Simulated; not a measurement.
# How long does r²SCAN take for Gd6O?

The system is a crystal of composition Gd6O. A run at the r²SCAN level (7 atoms, 6×6×6 k mesh) took 2.7 min, on 1 thread of an Intel Xeon Gold 6455B (Sapphire Rapids).

Starting cell: 7 atoms, space group P-31m, edges of 6.313, 6.313 and 5.800 Å, angles of 90°, 90° and 120°, 28.60 Å³ per atom. Relaxation of cell and atoms, computed with an electronic-structure code. Further output: populations. Settings: plane waves to 420 eV with PAW; a 6×6×6 k mesh; spin-polarised. PBE took 11 min on 1 thread of an Intel Xeon Gold 6455B (Sapphire Rapids). Result: relaxed volume 28.21 Å³/atom, no gap.

The cell is the same as at the start above. Single point with forces, stress and populations, computed with an electronic-structure code. Settings: plane waves to 500 eV with PAW; a 6×6×6 k mesh; spin-polarised. r²SCAN took 2.7 min on 1 thread of an Intel Xeon Gold 6455B (Sapphire Rapids). Result: no gap, pressure −0.2 GPa, largest force 0.099 eV/Å, net moment 47.92 μB.

The r²SCAN run was launched with `dft run input.yaml --threads 1 --pin off --max-ram 2560MiB --backend cpu --events-out ev --progress --plain --runs-dir out`.

Times are wall-clock times, each measured once on a host shared with other jobs, which makes it rough. The program was a development build of December 2026, and later builds may differ in speed. With spin, its times can include a search for a lower state. Some runs may not have reached the lowest state. Results belong to these settings; their convergence is not shown here.
